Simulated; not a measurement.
# How long does HSE06 take for Si48C46N?

The system is a supercell of composition Si48C46N with a charge of −2 per cell. A run at the HSE06 level (95 atoms, 1×1×1 shifted k mesh) took 29 s, on one NVIDIA GB200 GPU and 8 threads of an Arm Neoverse V2.

Cell: 95 atoms, edges of 9.234, 10.663 and 10.076 Å, angles of 90°, 10.44 Å³ per atom. Single point with forces, populations and analysis of states, run with an electronic-structure code. Settings: plane waves to 420 eV with PAW; a 1×1×1 shifted k mesh; spin-polarised; symmetry off. HSE06 took 29 s on one NVIDIA GB200 GPU and 8 threads of an Arm Neoverse V2. Result: gap 0.80 eV, largest force 0.323 eV/Å, net moment 1.00 μB.

Starting cell: 95 atoms, edges of 9.234, 10.663 and 10.076 Å, angles of 90°, 10.44 Å³ per atom. Its atoms' positions may differ from those above. Relaxation of the atoms, computed with an electronic-structure code. Further output: populations. Settings: plane waves to 420 eV with PAW; a 1×1×1 shifted k mesh; spin-polarised; symmetry off. PBEsol took 14 s on one NVIDIA GB200 GPU and 8 threads of an Arm Neoverse V2. Result: gap 0.22 eV, net moment 1.00 μB.

The HSE06 run was launched with `dft run in.yaml --threads 8 --pin off --max-ram 118750MiB --runs-dir r --events-out ev --progress --plain --backend cuda --devices 0, --max-vram 170GiB`.

Times are wall-clock times, each measured once on a shared host, where other jobs can slow it. Other jobs may have used the GPU too. The times of the program are those of a development build of December 2026. With spin, its times can include a search for a lower state. Gaps lie between the cell's highest filled and lowest empty level on the k mesh. The results hold for the settings shown, and need not be converged.
